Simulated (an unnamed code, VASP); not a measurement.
# Sc3TlAs4 at 2 levels of theory: results, times and hardware

The system is a crystal of composition Sc3TlAs4. A relaxation of cell and atoms at the r²SCAN+rVV10 level (8 atoms, 4×4×4 k mesh) took 36 min in VASP, with 1 MPI rank on an Intel Xeon Platinum 8481C (Sapphire Rapids).

Starting cell: 8 atoms, space group Pm-3m, edges of 5.533 Å, angles of 90°, 21.17 Å³ per atom. Relaxation of cell and atoms, computed with VASP 6.6.1. Settings: plane waves to 550 eV with PAW (As, Sc_sv, Tl_d); a 4×4×4 k mesh; no spin polarisation. r²SCAN+rVV10 took 36 min with 1 MPI rank on an Intel Xeon Platinum 8481C (Sapphire Rapids). Result: relaxed volume 21.71 Å³/atom, no gap.

The time of r²SCAN+rVV10 includes a first relaxation with PBE, which took 5.1 min.

Starting cell: 8 atoms, space group Pm-3m, edges of 5.659 Å, angles of 90°, 22.66 Å³ per atom. Relaxation of cell and atoms, computed with the unnamed code. Settings: plane waves to 420 eV with PAW; a 4×4×4 k mesh; no spin polarisation; PBEsol. Result: relaxed volume 21.17 Å³/atom, no gap.

Each step of the r²SCAN+rVV10 run was launched with `mpirun -np 1 vasp_std > vasp.out`.

Times are wall-clock times, each measured once on a shared host, where other jobs can slow it. The unnamed code was a development build of December 2026. Results belong to these settings; their convergence is not shown here.
